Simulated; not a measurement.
# What PBE and CCSD(T) cost for NiN2H6Cl2

NiN2H6Cl2 has 11 atoms, and is taken here as neutral and with spin multiplicity 3, which need not be its ground state. A run at the CCSD(T)/def2-SVP level (125 basis functions) needed 82 s, on 4 threads of an Intel Xeon Platinum 8259CL (Cascade Lake), building on an earlier run.

Neighbour distances: Ni–Cl 2.24 Å, Ni–N 2.06 Å, N–H 1.03 Å. Single points, computed with an electronic-structure code. Settings: unrestricted; no search from other starts; started from an earlier run. Each run used 4 threads of an Intel Xeon Platinum 8259CL (Cascade Lake).

| Method | Basis | Energy (hartree) | Correlation energy (hartree) | Wall time | Notes |
| --- | --- | --- | --- | --- | --- |
| PBE-D4 | def2-TZVP (217 functions) | −2541.34008 | – | 6.5 s |  |
| revPBE-D4 | def2-TZVP (217 functions) | −2541.80492 | – | 5.0 s |  |
| r²SCAN-D4 | def2-TZVP (217 functions) | −2541.96120 | – | 21 s |  |
| HF | STO-3G (52 functions) | −2510.52851 | – | 1.1 s |  |
| BHLYP-D4 | def2-TZVP (217 functions) | −2541.98131 | – | 25 s |  |
| PBE0-D4 | def2-TZVP (217 functions) | −2541.42071 | – | 25 s |  |
| r²SCANh-D4 | def2-TZVP (217 functions) | −2541.93179 | – | 29 s |  |
| B2PLYP | def2-TZVP (217 functions) | −2541.49760 | – | 38 s | 17 frozen orbitals |
| MP2 | def2-TZVP (217 functions) | −2539.87253 | −1.36902 | 16 s | 17 frozen orbitals |
| CCSD(T) | def2-SVP (125 functions) | −2538.88654 | −1.02984 | 82 s | 17 frozen orbitals |

No ratio to PBE-D4/def2-TZVP is drawn for the higher levels, because of different settings or a start from an earlier run. ⟨S²⟩ of the unrestricted determinant reaches 3.03, against 2.00 for a pure spin state.

The CCSD(T)/def2-SVP run was launched with `dft run in.yaml --threads 4 --pin off --events-out ev --progress --plain --max-ram 8704MiB`.

Times are wall-clock times, each measured once on a host shared with other jobs, which makes it rough. The times of the program are those of a development build of December 2026. The results hold for the settings shown, and need not be converged.
